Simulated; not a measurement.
The cost of calculations on B24O35

The system is a supercell of composition B24O35 with a charge of +2 per cell. A run at the HSE06 level (59 atoms, 1×1×1 shifted k mesh) took 33 s, on 8 threads of an Intel Xeon Platinum 8488C (Sapphire Rapids), building on an earlier run. Every run below took under a minute.

Cell: 59 atoms, edges of 11.257, 11.257 and 9.429 Å, angles of 131.3°, 131.3° and 84°, 9.29 Å³ per atom. Single points with forces, computed with an electronic-structure code. Settings: no spin polarisation.

Method  Basis                         k mesh         Gap (eV)  Largest force (eV/Å)  Wall time  Hardware                                                Notes
PBEsol  PAW (an earlier set), 420 eV  2×2×2 shifted  5.70      0.053                 12 s       8 threads, Intel Xeon Platinum 8488C (Sapphire Rapids)  started from an earlier run; also populations and analysis of states
r²SCAN  PAW (an earlier set), 500 eV  1×1×1 shifted  6.80      0.269                 6.6 s      8 threads, Intel Xeon Platinum 8488C (Sapphire Rapids)
HSE06   PAW (an earlier set), 420 eV  1×1×1 shifted  7.98      0.437                 33 s       8 threads, Intel Xeon Platinum 8488C (Sapphire Rapids)  started from an earlier run; also populations and analysis of states
HSE06   PAW (an earlier set), 420 eV  1×1×1 shifted  7.98      0.437                 11 s       1 × NVIDIA H100 + 2 threads, AMD EPYC 7R13 (Zen 3)      started from an earlier run; also populations and analysis of states

No ratio to PBEsol is drawn for r²SCAN, HSE06 (CPU) or HSE06 (GPU), since the runs differ in hardware or settings.

The HSE06 (CPU) run was launched with:
    dft run input.yaml --threads 8 --pin off --max-ram 19783MiB --backend cpu --events-out ev --progress --plain --runs-dir out

Times are wall-clock times, each measured once on a host shared with other jobs, which makes it rough. Other jobs may have used the GPU too. The program was a development build of December 2026, and later builds may differ in speed. Gaps lie between the cell's highest filled and lowest empty level on the k mesh. The 1×1×1 and 2×2×2 meshes are coarse, and a denser one would cost more. The results hold for the settings shown, and need not be converged.
